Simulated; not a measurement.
# How long does CCSD(T) take for C5H6BNSi?

C5H6BNSi (SMILES N#CC1=CC=C([SiH3])B1) has 14 atoms, and is taken here as neutral and with spin multiplicity 1. A run at the CCSD(T)/def2-SVP level (146 basis functions) needed 48 s, on 2 threads of an Arm Neoverse V2. Every run below took under a minute.

Neighbour distances include: Si–C 1.87 Å, C–N 1.16 Å, C–C 1.36 to 1.50 Å, B–C 1.59 to 1.60 Å. Single points, run with an electronic-structure code. Hardware for each run: 2 threads of an Arm Neoverse V2.
- MP2 (def2-TZVPP, 343 functions; 12 frozen orbitals): 18 s; energy −562.11363 hartree, correlation energy −1.16307 hartree
- CCSD(T) (def2-SVP, 146 functions; 12 frozen orbitals): 48 s; energy −561.60897 hartree, correlation energy −1.06208 hartree

No ratio is drawn from the two times, since the runs differ in settings.

Another geometry was used too. Neighbour distances include: Si–C 1.88 Å, C–N 1.15 Å, C–C 1.35 to 1.47 Å, B–C 1.58 to 1.59 Å. Single point, run with an electronic-structure code. Settings: def2-SVP (146 functions); no search from other starts. r²SCAN-D4 took 2.9 s on 2 threads of an Arm Neoverse V2. Result: energy −562.66821 hartree, HOMO–LUMO gap 1.72 eV.

The CCSD(T)/def2-SVP run was launched with `dft run input.yaml --threads 2 --pin off --max-ram 5220MiB --events-out events.jsonl --progress --plain --runs-dir runs`.

Times are wall-clock times, each measured once on a host shared with other jobs, which makes it rough. The program was a development build of December 2026, and later builds may differ in speed. Unless noted, its times include a search for a lower state from other starts. Results belong to these settings; their convergence is not shown here.
